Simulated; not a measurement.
# C32H20MnN4 at 3 levels of theory: results, times and hardware

C32H20MnN4 has 57 atoms, and is taken here with a charge of −1 and with spin multiplicity 5, which need not be its ground state. A run at the PBE0-D4/def2-SVP level (635 basis functions) needed 20 s, on one NVIDIA H100 GPU and 2 threads of an AMD EPYC 7R13 (Zen 3). Every run below took under a minute.

Neighbour distances: Mn–N 1.99 to 2.01 Å, C–N 1.38 to 1.39 Å, C–C 1.36 to 1.49 Å, C–H 1.09 Å. Single points, run with an electronic-structure code. Settings: def2-SVP (635 functions); unrestricted; no search from other starts; density fitting. Hardware for each run: one NVIDIA H100 GPU and 2 threads of an AMD EPYC 7R13 (Zen 3).
- PBE-D4 (started from an earlier run): 14 s; energy −2598.56308 hartree
- r²SCAN-D4 (started from an earlier run): 12 s; energy −2599.67763 hartree
- PBE0-D4: 20 s; energy −2598.65652 hartree

No ratio to PBE-D4 is drawn for r²SCAN-D4 or PBE0-D4, because of different settings or a start from an earlier run. The highest filled level lies above zero in at least one run, where the extra charge is then held only by the finite basis. ⟨S²⟩ of the unrestricted determinant reaches 6.67, against 6.00 for a pure spin state.

The PBE0-D4 run was launched with `dft run in.yaml --threads 2 --pin off --events-out ev --progress --plain --max-ram 20480MiB --backend cuda --devices 0, --max-vram 18GiB`.

Each time is the wall time of a single run on a host shared with other jobs, which makes it rough. Other jobs may have used the GPU too. The times of the program are those of a development build of December 2026. Results belong to these settings; their convergence is not shown here.
